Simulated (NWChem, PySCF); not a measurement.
# The cost of calculations on CH7GaN2

CH7GaN2 (SMILES [CH3][Ga]([NH2])[NH2]) has 11 atoms, and is taken here as neutral and with spin multiplicity 1. A run at the B2PLYP/cc-pVTZ level (231 basis functions) finished in 11 min in PySCF, on 1 thread of an Intel Xeon at 2.5 GHz (Skylake/Cascade Lake).

Neighbour distances: Ga–N 1.82 Å, Ga–C 1.96 Å, N–H 1.01 Å, C–H 1.09 Å. Single points, run with PySCF 2.14.0. Each run used 1 thread of an Intel Xeon at 2.5 GHz (Skylake/Cascade Lake).

| Method | Basis | Energy (hartree) | Correlation energy (hartree) | HOMO–LUMO gap (eV) | Dipole (D) | Wall time | Notes |
| --- | --- | --- | --- | --- | --- | --- | --- |
| BP86 | STO-3G (40 functions) | −2052.37763 | – | 1.26 | 1.51 | 35 s | also forces |
| HF | def2-SVP (109 functions) | −2073.77361 | – | 13.50 | 0.21 | 34 s | also forces |
| B3LYP | 6-31G* (94 functions) | −2076.48506 | – | 6.31 | 0.27 | 82 s | Cartesian functions; also forces |
| PBE0 | def2-SVP (109 functions) | −2075.92900 | – | 7.14 | 0.34 | 88 s | also forces |
| B2PLYP | cc-pVTZ (231 functions) | −2076.31331 | – | – | – | 11 min | 12 frozen orbitals |
| CCSD(T) | STO-3G (40 functions) | −2050.16355 | −0.26814 | – | – | 3.0 s | 12 frozen orbitals |

On like hardware and at like settings, PBE0/def2-SVP took about 2.6 times as long as HF/def2-SVP. No ratio to HF/def2-SVP is drawn for B3LYP/6-31G*, B2PLYP/cc-pVTZ or CCSD(T)/STO-3G, since the runs differ in settings.

The geometry is the same as above. Single points, run with NWChem 7.3.0.

| Method | Basis | Energy (hartree) | Correlation energy (hartree) | HOMO–LUMO gap (eV) | Dipole (D) | Notes |
| --- | --- | --- | --- | --- | --- | --- |
| BP86 | STO-3G (40 functions) | −2052.37763 | – | – | – | also forces |
| HF | def2-SVP (109 functions) | −2073.77361 | – | 13.50 | 0.21 | also forces |
| PBE0 | def2-SVP (109 functions) | −2075.92900 | – | 7.14 | 0.34 | also forces |
| CCSD(T) | STO-3G (40 functions) | −2050.16355 | −0.26814 | – | – | 12 frozen orbitals |

No ratio to BP86/STO-3G is drawn for PBE0/def2-SVP or CCSD(T)/STO-3G, since the runs differ in hardware and settings.

The B2PLYP/cc-pVTZ run was launched with `OMP_NUM_THREADS=1 python calc.py`.

Times are wall-clock times, each measured once on a shared host, where other jobs can slow it. The results hold for the settings shown, and need not be converged.
